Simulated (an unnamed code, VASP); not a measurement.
The cost of calculations on BeZrTe3

The system is a crystal of composition BeZrTe3. A relaxation of cell and atoms at the r²SCAN+rVV10 level (5 atoms, 6×6×6 k mesh) finished in 43 s in the unnamed code, on 2 threads of an Arm Neoverse V1.

Starting cell: 5 atoms, space group Pm-3m, edges of 4.893 Å, angles of 90°, 23.43 Å³ per atom. Relaxation of cell and atoms, computed with the unnamed code. Settings: plane waves to 500 eV with PAW; a 6×6×6 k mesh; no spin polarisation. r²SCAN+rVV10 took 43 s on 2 threads of an Arm Neoverse V1. Result: relaxed volume 24.34 Å³/atom, no gap.

The cell is the same as at the start above. Single point, run with VASP 6.6.1. Settings: plane waves to 600 eV with PAW (Be, Te, Zr_sv); a 4×4×4 k mesh; no spin polarisation; PBEsol. Result: no gap, pressure 0.1 GPa.

The r²SCAN+rVV10 run was launched with:
    dft run input.yaml --threads 2 --pin off --max-ram 2211MiB --backend cpu --events-out ev --progress --plain --runs-dir out

Times are wall-clock times, each measured once on a shared host, where other jobs can slow it. The times of the unnamed code are those of a development build of December 2026. The results hold for the settings shown, and need not be converged.
